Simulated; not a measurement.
# How long does HSE06 take for FeSi32C32?

The system is a supercell of composition FeSi32C32. A run at the HSE06 level (65 atoms, 1×1×1 shifted k mesh) needed 5.3 min, on 7 threads of an Arm Neoverse V2.

Cell: 65 atoms, edges of 8.714 Å, angles of 90°, 10.18 Å³ per atom. Single points with forces and populations, run with an electronic-structure code. Settings: spin-polarised.

| Method | Basis | k mesh | Gap (eV) | Largest force (eV/Å) | Net moment (μB) | Wall time | Hardware | Notes |
| --- | --- | --- | --- | --- | --- | --- | --- | --- |
| PBE | PAW, 420 eV | 1×1×1 shifted | 0.68 | 0.233 | 2.00 | 17 s | 1 × NVIDIA H100 + 2 threads, AMD EPYC 7R13 (Zen 3) | symmetry off; also analysis of states |
| PBEsol | PAW, 420 eV | 3×3×3 | 0.22 | 0.233 | 2.00 | 58 s | 1 × NVIDIA H100 + 2 threads, AMD EPYC 7R13 (Zen 3) | also stress |
| r²SCAN | PAW, 500 eV | 1×1×1 shifted | 1.10 | 0.355 | 2.00 | 22 s | 1 × NVIDIA H100 + 2 threads, AMD EPYC 7R13 (Zen 3) | symmetry off; also analysis of states |
| HSE06 | PAW, 420 eV | 1×1×1 shifted | – | 0.398 | – | 5.3 min | 7 threads, Arm Neoverse V2 | symmetry off; also analysis of states |
| HSE06 | PAW, 420 eV | 1×1×1 | – | 0.503 | – | 54 s | 1 × NVIDIA H100 + 2 threads, AMD EPYC 7R13 (Zen 3) | also analysis of states |

No ratio to PBE is drawn for r²SCAN, HSE06 (CPU) or HSE06 (GPU), since the runs differ in hardware or settings. At one k point in this cell, the results of HSE06 (CPU) and HSE06 (GPU) may be off.

The HSE06 (CPU) run was launched with `dft run in.yaml --threads 7 --pin off --max-ram 13300MiB --runs-dir r --events-out ev --progress --plain`.

Each time is the wall time of a single run on a host shared with other jobs, which makes it rough. Other jobs may have used the GPU too. The times of the program are those of a development build of December 2026. With spin, its times can include a search for a lower state. Gaps lie between the cell's highest filled and lowest empty level on the k mesh. The 1×1×1 mesh is coarse, and a denser one would cost more. Results belong to these settings; their convergence is not shown here.
